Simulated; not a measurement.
The cost of calculations on C11H10O3Ti

C11H10O3Ti has 25 atoms, and is taken here as neutral and with spin multiplicity 1. A run at the CCSD(T)/def2-SVP level (277 basis functions) finished in 47 s, on one NVIDIA H100 GPU and 2 threads of an AMD EPYC 7R13 (Zen 3), building on an earlier run. Every run below took under a minute.

Neighbour distances include: Ti–O 1.93 Å, Ti–C 2.37 to 2.41 Å, C–O 1.20 to 1.35 Å, C–C 1.41 to 1.42 Å. Single points, computed with an electronic-structure code. Each one ran with one NVIDIA H100 GPU and 2 threads of an AMD EPYC 7R13 (Zen 3).

Method             Basis                         Energy (hartree)  Correlation energy (hartree)  HOMO–LUMO gap (eV)  Dipole (D)  Wall time  Notes
PBE-D4             def2-TZVP (539 functions)     −1499.76699       –                             1.74                7.23        6.5 s      no search from other starts; density fitting; started from an earlier run; also forces
r²SCAN-D3(BJ)-ATM  ANO-RCC-VTZP (619 functions)  −1505.08981       –                             –                   –           19 s       no search from other starts; density fitting
HF                 6-31G (173 functions)         −1495.08001       –                             10.26               –           7.0 s      no search from other starts
B3LYP-D4           6-31G (173 functions)         −1500.24809       –                             3.38                –           7.5 s      no search from other starts
PBE0               def2-TZVP (539 functions)     −1503.76550       –                             –                   7.83        10 s       density fitting; scalar-relativistic; also forces
ωB97M-V            def2-TZVP (539 functions)     −1500.43603       –                             8.15                –           11 s       no search from other starts; density fitting; started from an earlier run
MP2                def2-TZVP (539 functions)     −1498.56628       −2.88092                      –                   –           11 s       19 frozen orbitals; no search from other starts; started from an earlier run
RPA@PBE            def2-TZVP (539 functions)     −1499.85394       −4.37015                      –                   –           18 s       19 frozen orbitals; no search from other starts; started from an earlier run
CCSD(T)            def2-SVP (277 functions)      −1497.35021       −2.51615                      –                   –           47 s       19 frozen orbitals; no search from other starts; started from an earlier run

No ratio to PBE-D4/def2-TZVP is drawn for the higher levels, since the runs differ in settings.

The CCSD(T)/def2-SVP run was launched with:
    dft run in.yaml --threads 2 --pin off --events-out ev --progress --plain --max-ram 32768MiB --backend cuda --devices 0, --max-vram 18GiB

Times are wall-clock times, each measured once on a host shared with other jobs, which makes it rough. Other jobs may have used the GPU too. The program was a development build of December 2026, and later builds may differ in speed. Unless noted, its times include a search for a lower state from other starts. The results hold for the settings shown, and need not be converged.
